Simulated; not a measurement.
# What HF and r²SCAN cost for C4H6BFSi

C4H6BFSi (SMILES BC1=C[SiH2]C=C1F) has 13 atoms, and is taken here as neutral and with spin multiplicity 1. A run at the r²SCAN-D4/def2-SVP level (132 basis functions) finished in 9.7 s, on 2 threads of an Intel Xeon at 2.5 GHz (Skylake/Cascade Lake).

Neighbour distances include: Si–C 1.88 to 1.89 Å, C–F 1.35 Å, C–C 1.33 to 1.47 Å, B–C 1.55 Å. Single points, computed with an electronic-structure code. Hardware for each run: 2 threads of an Intel Xeon at 2.5 GHz (Skylake/Cascade Lake).
- r²SCAN-D4 (def2-SVP, 132 functions; no search from other starts): 9.7 s; energy −569.67367 hartree, HOMO–LUMO gap 2.76 eV
- HF (STO-3G, 45 functions): 2.4 s; energy −561.07628 hartree

No ratio is drawn from the two times, since the runs differ in settings. A busy host probably lengthened the run of HF/STO-3G.

The r²SCAN-D4/def2-SVP run was launched with `dft run input.yaml --threads 2 --pin off --max-ram 5220MiB --events-out events.jsonl --progress --plain --runs-dir runs`.

Each time is the wall time of a single run on a shared host, where other jobs can slow it. The program was a development build of December 2026, and later builds may differ in speed. Unless noted, its times include a search for a lower state from other starts. Results belong to these settings; their convergence is not shown here.
